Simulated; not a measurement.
# What HF and r²SCAN cost for CH5AlCl2O

CH5AlCl2O (SMILES [OH2+][CH2][AlH-]([Cl])[Cl]) has 10 atoms, and is taken here as neutral and with spin multiplicity 1. A run at the r²SCAN-D4/def2-SVP level (107 basis functions) needed 2.4 s, on 2 threads of an Arm Neoverse V1. Every run below took under ten seconds.

Neighbour distances include: Al–Cl 2.03 to 2.13 Å, Al–C 2.09 Å, C–O 1.49 Å, Al–H 1.59 Å. Single points, run with an electronic-structure code. Each run used 2 threads of an Arm Neoverse V1.
- r²SCAN-D4 (def2-SVP, 107 functions; no search from other starts): 2.4 s; energy −1278.64858 hartree, HOMO–LUMO gap 6.50 eV
- HF (STO-3G, 42 functions): 0.20 s; energy −1262.44453 hartree

No cost ratio is given, since the runs differ in settings.

The r²SCAN-D4/def2-SVP run was launched with `dft run input.yaml --threads 2 --pin off --max-ram 5220MiB --events-out events.jsonl --progress --plain --runs-dir runs`.

Times are wall-clock times, each measured once on a host shared with other jobs, which makes it rough. The times of the program are those of a development build of December 2026. Unless noted, its times include a search for a lower state from other starts. The results hold for the settings shown, and need not be converged.
